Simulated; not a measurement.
# Timings for CHF2OS: r²SCAN, MP2 and more

CHF2OS (SMILES OC(F)=[S+]F) has 6 atoms, and is taken here with a charge of +1 and with spin multiplicity 1. A run at the MP2/def2-TZVPP level (180 basis functions) took 6.3 s, on 1 thread of an AMD EPYC 7R43 (Zen 3). Every run below took under a minute.

Neighbour distances include: S–F 1.59 Å, C–S 1.70 Å, C–F 1.28 Å, C–O 1.26 Å. Single points, run with an electronic-structure code. Each one ran with 1 thread of an AMD EPYC 7R43 (Zen 3).

| Method | Basis | Energy (hartree) | Correlation energy (hartree) | HOMO–LUMO gap (eV) | Wall time | Notes |
| --- | --- | --- | --- | --- | --- | --- |
| PBE0 | def2-TZVPD (212 functions) | −711.16306 | – | 6.49 | 11 s | also forces |
| MP2 | def2-TZVPP (180 functions) | −710.57063 | −1.03624 | – | 6.3 s | 9 frozen orbitals |
| CCSD(T) | def2-SVP (79 functions) | −709.82938 | −0.84502 | – | 9.0 s | 9 frozen orbitals |

No ratio to PBE0/def2-TZVPD is drawn for MP2/def2-TZVPP or CCSD(T)/def2-SVP, since the runs differ in settings.

Another geometry was used too. Neighbour distances include: S–F 1.58 Å, C–S 1.70 Å, C–F 1.29 Å, C–O 1.28 Å. Single point, computed with an electronic-structure code. Settings: def2-SVP (79 functions); no search from other starts. r²SCAN-D4 took 1.8 s on 1 thread of an AMD EPYC 7R43 (Zen 3). Result: energy −710.90680 hartree.

The MP2/def2-TZVPP run was launched with `dft run input.yaml --threads 1 --pin off --max-ram 2610MiB --events-out events.jsonl --progress --plain --runs-dir runs`.

Each time is the wall time of a single run on a shared host, where other jobs can slow it. The times of the program are those of a development build of December 2026. Unless noted, its times include a search for a lower state from other starts. The results hold for the settings shown, and need not be converged.
